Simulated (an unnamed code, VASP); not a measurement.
# Timings for Ca2TeSe: PBE, G₀W₀@PBE and more

The system is a crystal of composition Ca2TeSe. A run at the G₀W₀@PBE level (4 atoms, 4×4×4 k mesh) took 14 min in the unnamed code, on 2 threads of an Arm Neoverse V1.

Cell: 4 atoms, space group R-3m, edges of 7.558 Å, angles of 33.4°, 29.20 Å³ per atom. Single points, run with the unnamed code. Settings: no spin polarisation.

| Method | Basis | k mesh | Gap (eV) | Pressure (GPa) | Largest force (eV/Å) | Wall time | Hardware | Notes |
| --- | --- | --- | --- | --- | --- | --- | --- | --- |
| PBE | PAW, 420 eV | 6×6×6 | 1.55 | 0.4 | 0.006 | 2.1 s | 4 threads, Arm Neoverse V1 | also forces and stress |
| r²SCAN | PAW, 500 eV | 6×6×6 | 1.96 | 0.0 | 0.004 | 17 s | 2 threads, Arm Neoverse N1 | also forces and stress |
| HSE06 | PAW, 420 eV | 4×4×4 | 2.36 | 0.1 | 0.015 | 76 s | 4 threads, Arm Neoverse V2 | also forces, stress, bands on a path and fields on a grid |
| G₀W₀@PBE | PAW, 420 eV | 4×4×4 | 3.00 | – | – | 14 min | 2 threads, Arm Neoverse V1 | 439 empty bands; screening to 140 eV; contour deformation |

No ratio to PBE is drawn for r²SCAN, HSE06 or G₀W₀@PBE, since the runs differ in hardware and settings. The 3.00 eV of G₀W₀@PBE is a quasiparticle gap; its starting point has 1.54 eV.

The cell is the same as above. Single points, computed with VASP 6.6.1. Settings: a 4×4×4 k mesh; no spin polarisation. Each one ran with 1 MPI rank on an AMD EPYC (Zen 5).

| Method | Basis | Gap (eV) | Pressure (GPa) | Notes |
| --- | --- | --- | --- | --- |
| PBE | PAW (Ca_sv, Se, Te), 500 eV | 1.53 | 0.6 | also forces and stress |
| r²SCAN | PAW (Ca_sv, Se, Te), 550 eV | 1.95 | 0.3 | also forces, stress and fields on a grid |
| G₀W₀@PBE | PAW (Ca_sv_GW, Se_GW, Te_GW), 500 eV | 2.83 | – | 205 bands; screening to 80 eV; PRECFOCK = Fast |

The 2.83 eV of G₀W₀@PBE is a quasiparticle gap; its starting point has 1.54 eV.

The G₀W₀@PBE (unnamed code) run was launched with `dft run input.yaml --threads 2 --pin off --max-ram 3686MiB --backend cpu --events-out ev --progress --plain --runs-dir out`.

Times are wall-clock times, each measured once on a shared host, where other jobs can slow it. The unnamed code was a development build of December 2026, and later builds may differ in speed. Gaps are read on the k mesh, which can miss the band edges. Results belong to these settings; their convergence is not shown here.
